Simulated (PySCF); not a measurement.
# CeH2O2: results and run times by method

CeH2O2 has 5 atoms, and is taken here with a charge of +2 and with spin multiplicity 1. A run at the CAM-B3LYP level (116 basis functions) took 8.5 s in PySCF, on 2 threads of an Intel Xeon Platinum 8488C (Sapphire Rapids), building on an earlier run. Every run below took under a minute.

Neighbour distances: Ce–O 1.90 Å, Ce–H 2.88 Å, O–H 0.99 Å. Single points with forces, run with PySCF 2.14.0. Settings: Ce def2-SVP with ECP28, O def2-SVP, H def2-SVP (116 functions); density fitting; started from an earlier run. Hardware for each run: 2 threads of an Intel Xeon Platinum 8488C (Sapphire Rapids).
- r²SCAN: 13 s; energy −626.04684 hartree, HOMO–LUMO gap 2.96 eV
- CAM-B3LYP: 8.5 s; energy −625.90254 hartree, HOMO–LUMO gap 8.20 eV

No ratio is drawn from the two times, because of a start from an earlier run.

The CAM-B3LYP run was launched with `OMP_NUM_THREADS=2 python run.py`.

Times are wall-clock times, each measured once on a host shared with other jobs, which makes it rough. The results hold for the settings shown, and need not be converged.
